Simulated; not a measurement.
# Timings for C2H7Al: PBE and PBE0

C2H7Al has 10 atoms, and is taken here as neutral and with spin multiplicity 1. A geometry optimisation at the PBE0-D4/def2-SVPD level (120 basis functions) needed 14 s, on 4 threads of an Intel Xeon Platinum 8259CL (Cascade Lake).

Neighbour distances at the start: C–C 1.52 Å, Al–H 1.68 Å, C–H 1.10 to 1.11 Å. No bond of normal length joins AlH and C2H6, which come within 2.63 Å. Geometry optimisation, computed with an electronic-structure code. Settings: def2-SVPD (120 functions). PBE0-D4 took 14 s on 4 threads of an Intel Xeon Platinum 8259CL (Cascade Lake). Result: energy −322.45102 hartree, dipole 0.92 D.

Neighbour distances at the start: C–C 1.53 Å, Al–H 1.69 Å, C–H 1.10 to 1.11 Å. No bond of normal length joins AlH and C2H6, which come within 2.50 Å. Geometry optimisation, computed with an electronic-structure code. Settings: 6-31G* (63 functions). PBE took 28 s on 1 thread of an Arm Neoverse V2. Result: energy −322.51661 hartree, dipole 1.06 D.

The PBE0-D4/def2-SVPD run was launched with `dft run input.yaml --threads 4 --pin off --max-ram 5120MiB --backend cpu --events-out ev --progress --plain --runs-dir out`.

Each time is the wall time of a single run on a shared host, where other jobs can slow it. The times of the program are those of a development build of December 2026. Unless noted, its times include a search for a lower state from other starts. Results belong to these settings; their convergence is not shown here.
